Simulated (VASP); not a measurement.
# What LDA and r²SCAN cost for LiGa3

The system is a crystal of composition LiGa3. A run at the r²SCAN level (4 atoms, 7×7×7 k mesh) took 4.1 min in VASP, with 1 MPI rank on an Intel Xeon (Emerald Rapids). Every run below took under five minutes.

Starting cell: 4 atoms, space group Pm-3m, edges of 4.070 Å, angles of 90°, 16.85 Å³ per atom. Relaxations of cell and atoms, computed with VASP 6.6.1. Settings: plane waves to 750 eV with PAW (Ga_d, Li_sv); no spin polarisation.

| Method | k mesh | Relaxed volume (Å³/atom) | Gap (eV) | Wall time | Hardware |
| --- | --- | --- | --- | --- | --- |
| LDA | 6×6×6 | 15.44 | none | 74 s | 1 MPI rank, Intel Xeon |
| PBEsol | 10×10×10 | 15.89 | none | 3.0 min | 1 MPI rank, AMD EPYC (Zen 5) |

No cost ratio is given, since the runs differ in hardware and settings.

Another cell: 4 atoms, space group Fm-3m, edges of 4.563 Å, angles of 60°, 16.80 Å³ per atom. Single point, computed with VASP 6.6.1. Settings: plane waves to 830 eV with PAW (Ga_d, Li_sv); a 7×7×7 k mesh; no spin polarisation. r²SCAN took 4.1 min with 1 MPI rank on an Intel Xeon (Emerald Rapids). Result: no gap, pressure 0.0 GPa.

The time of r²SCAN includes a first step with PBE, which took 52 s.

Each step of the r²SCAN run was launched with `mpirun -np 1 vasp_std > vasp.out`.

Each time is the wall time of a single run on a shared host, where other jobs can slow it. The results hold for the settings shown, and need not be converged.
